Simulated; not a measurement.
# BeLu at 3 levels of theory: results, times and hardware

The system is a crystal of composition BeLu. A run at the r²SCAN level (2 atoms, 8×8×8 k mesh) finished in 2.6 s, on 2 threads of an Intel Xeon Platinum 8488C (Sapphire Rapids). Every run below took under ten seconds.

Cell: 2 atoms, space group Pm-3m, edges of 3.320 Å, angles of 90°, 18.30 Å³ per atom. Single points with forces, stress and bands on a path, run with an electronic-structure code. Settings: an 8×8×8 k mesh; no spin polarisation. Each one ran with 2 threads of an Intel Xeon Platinum 8488C (Sapphire Rapids).
- BLYP (plane waves to 420 eV with PAW): 1.7 s; no gap, pressure 1.7 GPa
- RPBE (plane waves to 420 eV with PAW): 1.3 s; no gap, pressure 2.3 GPa
- r²SCAN (plane waves to 500 eV with PAW): 2.6 s; no gap, pressure −0.4 GPa

No ratio to BLYP is drawn for r²SCAN, since the runs differ in settings.

The r²SCAN run was launched with `dft run input.yaml --threads 2 --pin off --max-ram 5632MiB --backend cpu --events-out ev --progress --plain --runs-dir out`.

Each time is the wall time of a single run on a shared host, where other jobs can slow it. The times of the program are those of a development build of December 2026. Results belong to these settings; their convergence is not shown here.
